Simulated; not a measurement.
# How long does HSE06 take for MgSi11HO24?

The system is a supercell of composition MgSi11HO24 with a charge of −1 per cell. A run at the HSE06 level (37 atoms, 1×1×1 shifted k mesh) finished in 27 s, on 8 threads of an Arm Neoverse V1, building on an earlier run. Every run below took under a minute.

Cell: 37 atoms, edges of 7.454, 7.454 and 10.042 Å, angles of 70.3°, 70.3° and 71.4°, 13.00 Å³ per atom. Single points with forces, run with an electronic-structure code. Settings: a 1×1×1 shifted k mesh; no spin polarisation. Each one ran with 8 threads of an Arm Neoverse V1.

| Method | Basis | Gap (eV) | Largest force (eV/Å) | Wall time | Notes |
| --- | --- | --- | --- | --- | --- |
| LDA | PAW (an earlier set), 420 eV | 4.64 | 0.558 | 3.8 s |  |
| PBE | PAW (an earlier set), 550 eV | 4.84 | 0.035 | 5.2 s |  |
| r²SCAN | PAW (an earlier set), 500 eV | 5.43 | 0.444 | 7.4 s |  |
| HSE06 | PAW (an earlier set), 420 eV | 6.61 | 0.571 | 27 s | started from an earlier run; also populations and analysis of states |

No ratio to PBE is drawn for r²SCAN or HSE06, since the runs differ in settings. From LDA to HSE06 the gap goes from 4.64 to 6.61 eV.

The HSE06 run was launched with `dft run input.yaml --threads 8 --pin off --max-ram 19783MiB --backend cpu --events-out ev --progress --plain --runs-dir out`.

Each time is the wall time of a single run on a host shared with other jobs, which makes it rough. The times of the program are those of a development build of December 2026. Gaps lie between the cell's highest filled and lowest empty level on the k mesh. The 1×1×1 mesh is coarse, and a denser one would cost more. The results hold for the settings shown, and need not be converged.
